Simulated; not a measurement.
# CH5FNOV at 11 levels of theory: results, times and hardware

CH5FNOV (SMILES [CH3][V](=[NH])([OH])[F]) has 10 atoms, and is taken here as neutral and with spin multiplicity 1. A run at the CCSD(T)/def2-TZVPP level (258 basis functions) finished in 2.8 min, on 4 threads of an Intel Xeon Platinum 8581C (Emerald Rapids). Every run below took under five minutes.

Neighbour distances include: V–F 1.74 Å, V–O 1.77 Å, V–N 1.60 Å, V–C 2.01 Å. Single points, computed with an electronic-structure code. Hardware for each run: 4 threads of an Intel Xeon Platinum 8581C (Emerald Rapids).

| Method | Basis | Energy (hartree) | Correlation energy (hartree) | HOMO–LUMO gap (eV) | Dipole (D) | Wall time | Notes |
| --- | --- | --- | --- | --- | --- | --- | --- |
| BLYP-D4 | def2-TZVPP (258 functions) | −1215.19229 | – | 3.42 | – | 1.8 s |  |
| revPBE-D4 | def2-TZVPP (258 functions) | −1215.02467 | – | 3.46 | – | 1.7 s |  |
| B97M-V | def2-TZVPP (258 functions) | −1214.86442 | – | 3.90 | – | 5.5 s |  |
| r²SCAN-D4 | def2-TZVPP (258 functions) | −1215.02371 | – | 3.80 | 0.86 | 3.1 s | also forces |
| CAM-B3LYP-D4 | def2-TZVPP (258 functions) | −1215.09376 | – | 8.62 | – | 3.1 s |  |
| HSE06-D4 | def2-TZVPP (258 functions) | −1214.63005 | – | 5.21 | – | 2.6 s |  |
| PBE0-D4 | def2-TZVPP (258 functions) | −1214.65077 | – | 6.00 | – | 2.4 s |  |
| PBE-QIDH | def2-TZVPP (258 functions) | −1214.50354 | – | – | – | 6.5 s | 9 frozen orbitals |
| MP2 | def2-QZVPP (471 functions) | −1214.15906 | −1.64403 | – | – | 27 s | 9 frozen orbitals |
| RPA@PBE | def2-TZVPP (258 functions) | −1214.61175 | −2.24148 | – | – | 6.5 s | 9 frozen orbitals |
| CCSD(T) | def2-TZVPP (258 functions) | −1214.04618 | −1.56086 | – | – | 2.8 min | 9 frozen orbitals |

With matching settings and hardware, PBE-QIDH/def2-TZVPP took about 3.6 times as long as BLYP-D4/def2-TZVPP, RPA@PBE/def2-TZVPP about 3.6 times and CCSD(T)/def2-TZVPP about 93 times. No ratio to BLYP-D4/def2-TZVPP is drawn for r²SCAN-D4/def2-TZVPP or MP2/def2-QZVPP, since the runs differ in settings.

The CCSD(T)/def2-TZVPP run was launched with `dft run in.yaml --threads 4 --pin off --events-out ev --progress --plain --max-ram 10444MiB`.

Each time is the wall time of a single run on a host shared with other jobs, which makes it rough. The times of the program are those of a development build of December 2026. Unless noted, its times include a search for a lower state from other starts. Results belong to these settings; their convergence is not shown here.
